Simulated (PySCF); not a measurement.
# The cost of calculations on C3H3BrF2Si

C3H3BrF2Si (SMILES F[SiH2]C1(Br)C=C1F) has 10 atoms, and is taken here as neutral and with spin multiplicity 1. An NMR calculation at the B97-2/pcSseg-1 level (165 basis functions) finished in 19 s in PySCF, on 1 thread of an Arm Neoverse V1. Every run below took under a minute.

Neighbour distances include: C–Br 2.02 Å, Si–F 1.63 Å, Si–C 1.88 Å, C–F 1.29 Å. NMR calculations, run with PySCF 2.14.0 (with in-house routines). Settings: pcSseg-1 (165 functions); density fitting. Hardware for each run: 1 thread of an Arm Neoverse V1.

| Method | Mean C shielding (ppm) | Mean H shielding (ppm) | HOMO–LUMO gap (eV) | Wall time |
| --- | --- | --- | --- | --- |
| B97-D | 79.7 | 26.27 | 4.95 | 26 s |
| BP86 | 76.9 | 25.98 | 4.90 | 26 s |
| B97-2 | 84.5 | 26.20 | 6.76 | 19 s |
| LC-ωPBE | 88.3 | 26.08 | 11.90 | 34 s |
| WP04 | 69.1 | 26.77 | 6.07 | 20 s |

At the same numerical settings on the same kind of machine, WP04 took about 0.76 times as long as B97-D. A ratio under one can come from fewer iterations or a quieter host.

Times are wall-clock times, each measured once on a host shared with other jobs, which makes it rough. The results hold for the settings shown, and need not be converged.
